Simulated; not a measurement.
# What HF and r²SCAN cost for Al2SiH6

Al2SiH6 has 9 atoms, and is taken here as neutral and with spin multiplicity 1. A run at the r²SCAN-D4/def2-SVP level (84 basis functions) needed 4.2 s, on 1 thread of an Intel Xeon at 2.5 GHz (Skylake/Cascade Lake).

Neighbour distances: Al–Si 2.46 Å, Al–Al 2.60 Å, Si–H 1.49 Å, Al–H 1.58 to 1.90 Å. Single points, computed with an electronic-structure code. Each one ran with 1 thread of an Intel Xeon at 2.5 GHz (Skylake/Cascade Lake).

| Method | Basis | Energy (hartree) | HOMO–LUMO gap (eV) | Wall time | Notes |
| --- | --- | --- | --- | --- | --- |
| r²SCAN-D4 | def2-SVP (84 functions) | −777.51565 | 2.03 | 4.2 s | no search from other starts |
| HF | STO-3G (33 functions) | −766.91073 | – | 0.53 s |  |

No cost ratio is given, since the runs differ in settings.

The r²SCAN-D4/def2-SVP run was launched with `dft run input.yaml --threads 1 --pin off --max-ram 2610MiB --events-out events.jsonl --progress --plain --runs-dir runs`.

Each time is the wall time of a single run on a host shared with other jobs, which makes it rough. The times of the program are those of a development build of December 2026. Unless noted, its times include a search for a lower state from other starts. Results belong to these settings; their convergence is not shown here.
